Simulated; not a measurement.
# What HF and r²SCAN cost for AlPNH6

AlPNH6 (SMILES N[PH2+][AlH2]) has 9 atoms, and is taken here with a charge of +1 and with spin multiplicity 1. A run at the r²SCAN-D4/def2-SVP level (80 basis functions) finished in 1.2 s, on 2 threads of an Arm Neoverse V1. Every run below took under ten seconds.

Neighbour distances include: Al–P 2.45 Å, P–N 1.67 Å, P–H 1.39 Å, Al–H 1.53 Å. Single points, run with an electronic-structure code. Each one ran with 2 threads of an Arm Neoverse V1.

| Method | Basis | Energy (hartree) | Wall time | Notes |
| --- | --- | --- | --- | --- |
| r²SCAN-D4 | def2-SVP (80 functions) | −641.54778 | 1.2 s | no search from other starts |
| HF | STO-3G (29 functions) | −633.00731 | 0.10 s |  |

No ratio is drawn from the two times, since the runs differ in settings.

The r²SCAN-D4/def2-SVP run was launched with `dft run input.yaml --threads 2 --pin off --max-ram 4350MiB --events-out events.jsonl --progress --plain --runs-dir runs`.

Each time is the wall time of a single run on a host shared with other jobs, which makes it rough. The program was a development build of December 2026, and later builds may differ in speed. Unless noted, its times include a search for a lower state from other starts. Results belong to these settings; their convergence is not shown here.
